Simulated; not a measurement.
# CH5B2ClO2 at 2 levels of theory: results, times and hardware

CH5B2ClO2 (SMILES BC(O)OBCl) has 11 atoms, and is taken here as neutral and with spin multiplicity 1. A geometry optimisation at the CAM-B3LYP/def2-SVP level (113 basis functions) finished in 67 s, on 2 threads of an Arm Neoverse V1.

Neighbour distances at the start include: B–Cl 1.85 Å, C–O 1.38 to 1.41 Å, B–O 1.41 Å, B–C 1.56 Å. Geometry optimisation, computed with an electronic-structure code. Settings: STO-3G (39 functions); no search from other starts. BHLYP-D4 took 73 s on 1 thread of an Arm Neoverse V1. Result: energy −693.24489 hartree, dipole 3.42 D.

Neighbour distances at the start include: B–Cl 1.85 Å, C–O 1.38 to 1.41 Å, B–O 1.41 Å, B–C 1.56 Å. Geometry optimisation, run with an electronic-structure code. Settings: def2-SVP (113 functions). CAM-B3LYP took 67 s on 2 threads of an Arm Neoverse V1. Result: energy −701.09354 hartree, dipole 2.35 D.

The CAM-B3LYP/def2-SVP run was launched with `dft run input.yaml --threads 2 --pin off --max-ram 3072MiB --backend cpu --events-out ev --progress --plain --runs-dir out`.

Times are wall-clock times, each measured once on a shared host, where other jobs can slow it. The program was a development build of December 2026, and later builds may differ in speed. Unless noted, its times include a search for a lower state from other starts. Results belong to these settings; their convergence is not shown here.
